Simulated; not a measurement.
# The cost of calculations on CH2BOSi

CH2BOSi has 6 atoms, and is taken here as neutral and with spin multiplicity 2. A run at the CCSD(T)/def2-TZVPP level (163 basis functions) finished in 2.4 min, on 2 threads of an Intel Xeon at 2.5 GHz. Every run below took under five minutes.

Neighbour distances: Si–C 1.72 Å, B–C 1.37 Å, O–H 0.96 to 0.97 Å. No bond of normal length joins CBSi and H2O, which come within 2.30 Å. Single points, computed with an electronic-structure code. Settings: def2-TZVPP (163 functions); unrestricted. Each one ran with 2 threads of an Intel Xeon at 2.5 GHz.

| Method | Energy (hartree) | Correlation energy (hartree) | Wall time | Notes |
| --- | --- | --- | --- | --- |
| PBE-D4 | −428.45166 | – | 4.7 s |  |
| r²SCAN-D4 | −428.65876 | – | 9.1 s |  |
| B3LYP-D4 | −428.79306 | – | 9.6 s |  |
| PBE0-D4 | −428.47615 | – | 9.0 s |  |
| ωB97M-V | −428.69569 | – | 21 s |  |
| CCSD(T) | −428.03270 | −0.62689 | 2.4 min | 8 frozen orbitals |

No ratio to PBE-D4 is drawn for the higher levels, because of different settings or searches for a lower state.

The CCSD(T) run was launched with `dft run in.yaml --threads 2 --pin off --events-out ev --progress --plain --max-ram 4352MiB`.

Each time is the wall time of a single run on a host shared with other jobs, which makes it rough. The times of the program are those of a development build of December 2026. Unless noted, its times include a search for a lower state from other starts. The results hold for the settings shown, and need not be converged.
